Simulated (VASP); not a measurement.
# The cost of calculations on TbAu

The system is a crystal of composition TbAu. A run at the r²SCAN level (2 atoms, 9×9×9 k mesh) needed 14 min in VASP, with 1 MPI rank on an Intel Xeon Platinum 8488C (Sapphire Rapids).

Cell: 2 atoms, space group Pm-3m, edges of 3.576 Å, angles of 90°, 22.86 Å³ per atom. Single points with populations, computed with VASP 6.6.1. Settings: spin-polarised.

| Method | Basis | k mesh | Gap (eV) | Pressure (GPa) | Net moment (μB) | Wall time | Hardware | Notes |
| --- | --- | --- | --- | --- | --- | --- | --- | --- |
| PBE | PAW (Au, Tb), 900 eV | 18×18×18 | none | 4.2 | 5.85 | 20 min | 1 MPI rank, Intel Xeon 6975P-C (Granite Rapids) |  |
| r²SCAN | PAW (Au, Tb), 800 eV | 9×9×9 | none | 1.9 | 6.14 | 14 min | 1 MPI rank, Intel Xeon Platinum 8488C (Sapphire Rapids) | also field gradients |

No ratio is drawn from the two times, since the runs differ in hardware and settings. The time of r²SCAN includes a first step with PBE, which took 4.8 min.

Each step of the r²SCAN run was launched with `mpirun -np 1 vasp_std > vasp.out`.

Times are wall-clock times, each measured once on a shared host, where other jobs can slow it. Some runs may not have reached the lowest state. The results hold for the settings shown, and need not be converged.
